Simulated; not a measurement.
# How long does r²SCAN take for InBHOCl?

InBHOCl has 5 atoms, and is taken here as neutral and with spin multiplicity 1. A run at the r²SCAN-D4/def2-SVP level (77 basis functions) finished in 4.5 s, on 1 thread of an AMD EPYC (Zen 3). Every run below took under ten seconds.

Neighbour distances: In–Cl 2.49 Å, B–O 1.22 Å, O–H 0.95 Å. No bond of normal length joins BHO and InCl, which come within 2.68 Å. Single points, computed with an electronic-structure code. Hardware for each run: 1 thread of an AMD EPYC (Zen 3).
- r²SCAN-D4 (def2-SVP, 77 functions; no search from other starts; core potential): 4.5 s; energy −750.81030 hartree, HOMO–LUMO gap 3.41 eV
- HF (STO-3G, 47 functions): 1.3 s; energy −6236.23754 hartree

No ratio is drawn from the two times, since the runs differ in settings.

The r²SCAN-D4/def2-SVP run was launched with `dft run input.yaml --threads 1 --pin off --max-ram 2610MiB --events-out events.jsonl --progress --plain --runs-dir runs`.

Times are wall-clock times, each measured once on a host shared with other jobs, which makes it rough. The program was a development build of December 2026, and later builds may differ in speed. Unless noted, its times include a search for a lower state from other starts. The results hold for the settings shown, and need not be converged.
